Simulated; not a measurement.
# How long does CCSD(T) take for CH4OSe?

CH4OSe has 7 atoms, and is taken here as neutral and with spin multiplicity 1. A run at the CCSD(T)/def2-TZVPP level (166 basis functions) finished in 47 s, on 2 threads of an AMD EPYC 7R43 (Zen 3). Every run below took under a minute.

Neighbour distances include: Se–O 1.89 Å, C–Se 1.76 Å, Se–H 1.47 Å, O–H 0.96 Å. Single points, run with an electronic-structure code. Settings: def2-TZVPP (166 functions). Hardware for each run: 2 threads of an AMD EPYC 7R43 (Zen 3).
- PBE-D4: 1.4 s; energy −2516.76340 hartree
- r²SCAN-D4: 2.9 s; energy −2517.17609 hartree
- B3LYP-D4: 2.2 s; energy −2517.29268 hartree
- PBE0-D4: 2.4 s; energy −2516.83410 hartree, HOMO–LUMO gap 5.44 eV
- ωB97M-V: 6.0 s; energy −2517.05552 hartree
- CCSD(T) (11 frozen orbitals): 47 s; energy −2515.59551 hartree, correlation energy −0.76538 hartree

With matching settings and hardware, r²SCAN-D4 took about 2.2 times as long as PBE-D4, ωB97M-V about 4.5 times and CCSD(T) about 35 times.

The CCSD(T) run was launched with `dft run in.yaml --threads 2 --pin off --events-out ev --progress --plain --max-ram 4352MiB`.

Times are wall-clock times, each measured once on a host shared with other jobs, which makes it rough. The program was a development build of December 2026, and later builds may differ in speed. Unless noted, its times include a search for a lower state from other starts. The results hold for the settings shown, and need not be converged.
